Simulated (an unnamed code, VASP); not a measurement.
# The cost of calculations on Ba3SbP3

The system is a crystal of composition Ba3SbP3. A relaxation of cell and atoms at the r²SCAN+rVV10 level (7 atoms, 4×4×4 k mesh) finished in 77 min in VASP, with 1 MPI rank on an AMD EPYC (Zen 5).

Starting cell: 7 atoms, space group R3m, edges of 6.502 Å, angles of 109.6°, 30.03 Å³ per atom. Relaxation of cell and atoms, run with VASP 6.6.1. Settings: plane waves to 550 eV with PAW (Ba_sv, P, Sb); a 4×4×4 k mesh; no spin polarisation. r²SCAN+rVV10 took 77 min with 1 MPI rank on an AMD EPYC (Zen 5). Result: relaxed volume 31.73 Å³/atom, gap 1.39 eV.

The time of r²SCAN+rVV10 includes a first relaxation with PBE, which took 13 min.

Starting cell: 7 atoms, space group P1, edges of 6.364, 6.463 and 6.577 Å, angles of 111°, 109.6° and 109.6°, 29.07 Å³ per atom. Relaxation of cell and atoms, computed with the unnamed code. Settings: plane waves to 420 eV with PAW; a 4×4×4 k mesh; no spin polarisation; PBEsol. Result: relaxed volume 30.03 Å³/atom, gap 1.10 eV.

Each step of the r²SCAN+rVV10 run was launched with `mpirun -np 1 vasp_std > vasp.out`.

Times are wall-clock times, each measured once on a shared host, where other jobs can slow it. The unnamed code was a development build of December 2026. Gaps are read on the k mesh, which can miss the band edges. The results hold for the settings shown, and need not be converged.
